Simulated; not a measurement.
C2HFSe at 2 levels of theory: results, times and hardware

C2HFSe (SMILES C#C[Se]F) has 5 atoms, and is taken here as neutral and with spin multiplicity 1. A run at the r²SCAN-D4/def2-SVP level (79 basis functions) took 0.92 s, on 1 thread of an Intel Xeon 6975P-C (Granite Rapids). Every run below took under ten seconds.

Neighbour distances: Se–F 1.84 Å, C–Se 1.81 Å, C–C 1.20 Å, C–H 1.05 Å. Single points, run with an electronic-structure code. Each run used 1 thread of an Intel Xeon 6975P-C (Granite Rapids).

Method     Basis                    Energy (hartree)  Wall time  Notes
r²SCAN-D4  def2-SVP (79 functions)  −2577.56932       0.92 s     no search from other starts
HF         STO-3G (34 functions)    −2546.84379       0.14 s

No ratio is drawn from the two times, since the runs differ in settings.

The r²SCAN-D4/def2-SVP run was launched with:
    dft run input.yaml --threads 1 --pin off --max-ram 2610MiB --events-out events.jsonl --progress --plain --runs-dir runs

Each time is the wall time of a single run on a host shared with other jobs, which makes it rough. The times of the program are those of a development build of December 2026. Unless noted, its times include a search for a lower state from other starts. The results hold for the settings shown, and need not be converged.
